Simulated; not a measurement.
# Timings for AlH2O2: PBE, full CI and more

AlH2O2 (SMILES [OH][Al][OH]) has 5 atoms, and is taken here as neutral and with spin multiplicity 2. A run at the full CI/STO-3G level (21 basis functions) took 68 s, on 1 thread of an Arm Neoverse V1. Every run below took under five minutes.

Neighbour distances: Al–O 1.70 Å, O–H 0.96 Å. Single points, run with an electronic-structure code. Settings: STO-3G (21 functions); unrestricted. Each one ran with 1 thread of an Arm Neoverse V1.

| Method | Energy (hartree) | Correlation energy (hartree) | Wall time | Notes |
| --- | --- | --- | --- | --- |
| BLYP | −388.93361 | – | 1.9 s |  |
| PBE | −388.70306 | – | 1.9 s |  |
| r²SCAN | −388.93755 | – | 5.4 s |  |
| HF | −387.85002 | – | 0.14 s |  |
| B3LYP | −389.01068 | – | 2.2 s |  |
| HSE06 | −388.75195 | – | 2.7 s |  |
| PBE0 | −388.76331 | – | 2.1 s |  |
| B2PLYP | −388.68577 | – | 2.4 s | 7 frozen orbitals |
| MP2 | −387.93588 | −0.08586 | 0.14 s | 7 frozen orbitals |
| RPA@PBE | −388.02893 | −0.21748 | 3.0 s | 7 frozen orbitals |
| CCSD(T) | −387.96285 | −0.11283 | 0.30 s | 7 frozen orbitals |
| CCSDT | −387.96354 | −0.11352 | 1.3 s | 7 frozen orbitals |
| CCSDT(Q) | −387.96360 | −0.11358 | 1.8 s | 7 frozen orbitals |
| CCSDTQ | −387.96347 | −0.11346 | 87 s | 7 frozen orbitals |
| full CI | −387.96341 | – | 68 s | 7 frozen orbitals |

No ratio to PBE is drawn for the higher levels, because of different settings or searches for a lower state. CCSDTQ lies 0.62 millihartree below CCSD(T).

The full CI run was launched with `dft run run.yaml --threads 1 --pin off --max-ram 2610MiB --events-out events.jsonl --progress --plain --runs-dir runs`.

Times are wall-clock times, each measured once on a shared host, where other jobs can slow it. The times of the program are those of a development build of December 2026. Unless noted, its times include a search for a lower state from other starts. The results hold for the settings shown, and need not be converged.
